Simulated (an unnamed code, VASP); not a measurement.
# How long does r²SCAN take for Cs2BaS2?

The system is a crystal of composition Cs2BaS2. A relaxation of cell and atoms at the r²SCAN+rVV10 level (10 atoms, 4×4×4 k mesh) took 3.4 min in the unnamed code, on 4 threads of an Arm Neoverse V1.

Starting cell: 10 atoms, space group Ibam, edges of 8.744 Å, angles of 124.4°, 80.3° and 127.2°, 42.43 Å³ per atom. Relaxation of cell and atoms, computed with the unnamed code. Settings: plane waves to 500 eV with PAW; a 4×4×4 k mesh; no spin polarisation. r²SCAN+rVV10 took 3.4 min on 4 threads of an Arm Neoverse V1. Result: relaxed volume 42.80 Å³/atom, gap 2.64 eV.

The cell is the same as at the start above. Single point with forces and stress, computed with VASP 6.6.1. Settings: plane waves to 500 eV with PAW (Ba_sv, Cs_sv, S); a 4×4×4 k mesh; no spin polarisation; PBEsol. Result: gap 2.12 eV, pressure 0.3 GPa, largest force 0.107 eV/Å.

The r²SCAN+rVV10 run was launched with `dft run input.yaml --threads 4 --pin off --max-ram 4608MiB --backend cpu --events-out ev --progress --plain --runs-dir out`.

Each time is the wall time of a single run on a shared host, where other jobs can slow it. The times of the unnamed code are those of a development build of December 2026. Gaps are read on the k mesh, which can miss the band edges. Results belong to these settings; their convergence is not shown here.
